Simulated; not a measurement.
What r²SCAN and CCSD(T) cost for NSO

NSO (SMILES [N]1OS1) has 3 atoms, and is taken here as neutral and with spin multiplicity 2. A run at the CCSD(T)/def2-TZVPP level (104 basis functions) needed 18 s, on 1 thread of an Arm Neoverse V1. Every run below took under a minute.

Neighbour distances: S–O 1.65 Å, N–S 1.58 Å, N–O 1.42 Å. Single points, computed with an electronic-structure code. Settings: unrestricted. Each run used 1 thread of an Arm Neoverse V1.

Method     Basis                    Energy (hartree)  Wall time  Notes
r²SCAN-D4  def2-SVP (46 functions)  −527.66685        1.6 s      no search from other starts
HF         STO-3G (19 functions)    −520.63135        0.14 s

No ratio is drawn from the two times, since the runs differ in settings.

Another geometry was used too. Neighbour distances: S–O 1.78 Å, N–S 1.76 Å, N–O 1.34 Å. Single point, computed with an electronic-structure code. Settings: def2-TZVPP (104 functions); unrestricted. CCSD(T) (7 frozen orbitals) took 18 s on 1 thread of an Arm Neoverse V1. Result: energy −527.37137 hartree, correlation energy −0.62913 hartree.

⟨S²⟩ of the unrestricted determinant reaches 1.02, against 0.75 for a pure spin state. The T1 diagnostic reaches 0.048, so coupled cluster is less dependable here than usual.

The CCSD(T)/def2-TZVPP run was launched with:
    dft run input.yaml --threads 1 --pin off --max-ram 2610MiB --events-out events.jsonl --progress --plain --runs-dir runs

Each time is the wall time of a single run on a shared host, where other jobs can slow it. The times of the program are those of a development build of December 2026. Unless noted, its times include a search for a lower state from other starts. The results hold for the settings shown, and need not be converged.
